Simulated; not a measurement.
# The cost of calculations on C5H8B2

C5H8B2 has 15 atoms, and is taken here as neutral and with spin multiplicity 1. A run at the CCSD(T)/def2-SVP level (138 basis functions) needed 28 s, on 2 threads of an Intel Xeon Platinum 8259CL (Cascade Lake). Every run below took under a minute.

Neighbour distances: C–C 1.40 to 1.47 Å, B–C 1.53 to 1.96 Å, C–H 1.09 to 1.10 Å, B–H 1.20 to 1.21 Å. Single points, computed with an electronic-structure code. Each run used 2 threads of an Intel Xeon Platinum 8259CL (Cascade Lake).

| Method | Basis | Energy (hartree) | Correlation energy (hartree) | Wall time | Notes |
| --- | --- | --- | --- | --- | --- |
| MP2 | def2-TZVPP (329 functions) | −244.39268 | −1.01680 | 18 s | 7 frozen orbitals |
| CCSD(T) | def2-SVP (138 functions) | −244.04781 | −0.93384 | 28 s | 7 frozen orbitals |

No ratio is drawn from the two times, since the runs differ in settings.

Another geometry was used too. Neighbour distances: C–C 1.39 to 1.46 Å, B–C 1.53 to 1.80 Å, C–H 1.08 Å, B–H 1.17 Å. Single point, computed with an electronic-structure code. Settings: def2-SVP (138 functions); no search from other starts. r²SCAN-D4 took 3.0 s on 2 threads of an Intel Xeon Platinum 8259CL (Cascade Lake). Result: energy −244.63824 hartree, HOMO–LUMO gap 3.34 eV.

The CCSD(T)/def2-SVP run was launched with `dft run input.yaml --threads 2 --pin off --max-ram 5220MiB --events-out events.jsonl --progress --plain --runs-dir runs`.

Times are wall-clock times, each measured once on a host shared with other jobs, which makes it rough. The times of the program are those of a development build of December 2026. Unless noted, its times include a search for a lower state from other starts. The results hold for the settings shown, and need not be converged.
